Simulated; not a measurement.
# C2H5BSi at 6 levels of theory: results, times and hardware

C2H5BSi has 9 atoms, and is taken here as neutral and with spin multiplicity 1. A run at the CCSD(T)/def2-TZVPP level (205 basis functions) finished in 46 s, on 2 threads of an Arm Neoverse V2. Every run below took under a minute.

Neighbour distances: Si–C 2.01 Å, B–Si 1.90 Å, B–C 1.47 to 1.56 Å, C–H 1.09 to 1.14 Å. Single points, run with an electronic-structure code. Settings: def2-TZVPP (205 functions). Each one ran with 2 threads of an Arm Neoverse V2.
- PBE-D4: 2.1 s; energy −393.23357 hartree
- r²SCAN-D4: 4.3 s; energy −393.43054 hartree
- B3LYP-D4: 2.5 s; energy −393.56365 hartree
- PBE0-D4: 2.8 s; energy −393.27417 hartree, HOMO–LUMO gap 4.14 eV
- ωB97M-V: 8.5 s; energy −393.45026 hartree
- CCSD(T) (8 frozen orbitals): 46 s; energy −392.82851 hartree, correlation energy −0.61920 hartree

At the same numerical settings on the same kind of machine, r²SCAN-D4 took about 2.0 times as long as PBE-D4, ωB97M-V about 4.0 times and CCSD(T) about 21 times.

The CCSD(T) run was launched with `dft run in.yaml --threads 2 --pin off --events-out ev --progress --plain --max-ram 4352MiB`.

Times are wall-clock times, each measured once on a shared host, where other jobs can slow it. The times of the program are those of a development build of December 2026. Unless noted, its times include a search for a lower state from other starts. Results belong to these settings; their convergence is not shown here.
